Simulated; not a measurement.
# The cost of calculations on C7H6ClF

C7H6ClF (SMILES Cc1cccc(F)c1Cl) has 15 atoms, and is taken here as neutral and with spin multiplicity 1. A run at the CCSD(T)/def2-SVP level (160 basis functions) needed 36 s, on 2 threads of an Intel Xeon 6975P-C (Granite Rapids).

Neighbour distances: C–Cl 1.74 Å, C–F 1.33 Å, C–C 1.39 to 1.50 Å, C–H 1.09 to 1.10 Å. Single points, computed with an electronic-structure code. Each one ran with 2 threads of an Intel Xeon 6975P-C (Granite Rapids).

| Method | Basis | Energy (hartree) | Correlation energy (hartree) | Wall time | Notes |
| --- | --- | --- | --- | --- | --- |
| MP2 | def2-TZVPP (374 functions) | −829.20316 | −1.54977 | 22 s | 13 frozen orbitals |
| CCSD(T) | def2-SVP (160 functions) | −828.41631 | −1.33811 | 36 s | 13 frozen orbitals |

No ratio is drawn from the two times, since the runs differ in settings.

Another geometry was used too. Neighbour distances: C–Cl 1.73 Å, C–F 1.35 Å, C–C 1.38 to 1.49 Å, C–H 1.08 to 1.09 Å. Single point, computed with an electronic-structure code. Settings: def2-SVP (160 functions); no search from other starts. r²SCAN-D4 took 2.7 s on 2 threads of an Intel Xeon 6975P-C (Granite Rapids). Result: energy −829.75591 hartree, HOMO–LUMO gap 4.99 eV.

The CCSD(T)/def2-SVP run was launched with `dft run input.yaml --threads 2 --pin off --max-ram 5220MiB --events-out events.jsonl --progress --plain --runs-dir runs`.

Times are wall-clock times, each measured once on a shared host, where other jobs can slow it. The program was a development build of December 2026, and later builds may differ in speed. Unless noted, its times include a search for a lower state from other starts. The results hold for the settings shown, and need not be converged.
